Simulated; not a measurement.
# The cost of calculations on W2Si5

W2Si5 has 7 atoms, and is taken here as neutral and with spin multiplicity 1. A run at the CCSD(T)/def2-SVP level (154 basis functions) needed 73 s, on 4 threads of an Arm Neoverse V2, building on an earlier run. Every run below took under five minutes.

Neighbour distances: W–W 2.33 Å, W–Si 2.44 to 2.99 Å, Si–Si 2.39 to 2.58 Å. Single points, computed with an electronic-structure code. Settings: no search from other starts; core potential; started from an earlier run. Each run used 4 threads of an Arm Neoverse V2.

| Method | Basis | Energy (hartree) | Correlation energy (hartree) | HOMO–LUMO gap (eV) | Dipole (D) | Wall time | Notes |
| --- | --- | --- | --- | --- | --- | --- | --- |
| PBE-D4 | def2-TZVP (265 functions) | −1581.11884 | – | 1.27 | 4.30 | 8.0 s | also forces |
| r²SCAN-D4 | def2-TZVP (265 functions) | −1581.64663 | – | 1.53 | – | 17 s |  |
| PBE0-D4 | def2-TZVP (265 functions) | −1581.08980 | – | 2.78 | – | 13 s |  |
| r²SCANh-D4 | def2-TZVP (265 functions) | −1581.57797 | – | 2.10 | – | 21 s |  |
| PBE-QIDH | def2-TZVP (265 functions) | −1580.43608 | – | – | – | 28 s | 25 frozen orbitals |
| MP2 | def2-TZVP (265 functions) | −1578.90594 | −1.64845 | – | – | 16 s | 25 frozen orbitals |
| RPA@PBE | def2-TZVP (265 functions) | −1579.22796 | −2.07401 | – | – | 16 s | 25 frozen orbitals |
| CCSD(T) | def2-SVP (154 functions) | −1578.02505 | −1.30926 | – | – | 73 s | 25 frozen orbitals |

No ratio to PBE-D4/def2-TZVP is drawn for the higher levels, since the runs differ in settings.

The CCSD(T)/def2-SVP run was launched with `dft run in.yaml --threads 4 --pin off --events-out ev --progress --plain --max-ram 4787MiB`.

Times are wall-clock times, each measured once on a shared host, where other jobs can slow it. The program was a development build of December 2026, and later builds may differ in speed. Results belong to these settings; their convergence is not shown here.
